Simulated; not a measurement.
# What PBE and RPA@PBE cost for C32H20ClN4Rh

C32H20ClN4Rh has 58 atoms, and is taken here as neutral and with spin multiplicity 1. A run at the RPA@PBE/def2-SVP level (653 basis functions) took 15 s, on one NVIDIA H100 GPU and 4 threads of an AMD EPYC 7R13 (Zen 3), building on an earlier run. Every run below took under a minute.

Neighbour distances include: Rh–Cl 2.28 Å, Rh–N 2.04 Å, C–N 1.38 Å, C–C 1.37 to 1.50 Å. Single points, computed with an electronic-structure code. Settings: no search from other starts; core potential; started from an earlier run. Each one ran with one NVIDIA H100 GPU and 4 threads of an AMD EPYC 7R13 (Zen 3).

| Method | Basis | Energy (hartree) | Correlation energy (hartree) | HOMO–LUMO gap (eV) | Dipole (D) | Wall time | Notes |
| --- | --- | --- | --- | --- | --- | --- | --- |
| PBE-D4 | def2-TZVP (1313 functions) | −2020.06189 | – | 1.34 | 2.21 | 9.0 s | density fitting; also forces |
| r²SCAN-D4 | def2-TZVP (1313 functions) | −2021.15817 | – | 1.63 | – | 8.5 s | density fitting |
| HF | def2-TZVP (1313 functions) | −2010.98450 | – | 6.31 | – | 8.5 s | density fitting |
| PBE0-D4 | def2-TZVP (1313 functions) | −2020.11084 | – | 3.00 | – | 7.5 s | density fitting |
| MP2 | def2-SVP (653 functions) | −2014.65875 | −5.40173 | – | – | 31 s | 41 frozen orbitals |
| RPA@PBE | def2-SVP (653 functions) | −2017.05494 | −8.12799 | – | – | 15 s | 41 frozen orbitals |

No ratio to PBE-D4/def2-TZVP is drawn for the higher levels, since the runs differ in settings.

The RPA@PBE/def2-SVP run was launched with `dft run in.yaml --threads 4 --pin off --events-out ev --progress --plain --max-ram 46080MiB --backend cuda --devices 0, --max-vram 37GiB`.

Times are wall-clock times, each measured once on a host shared with other jobs, which makes it rough. Other jobs may have used the GPU too. The times of the program are those of a development build of December 2026. The results hold for the settings shown, and need not be converged.
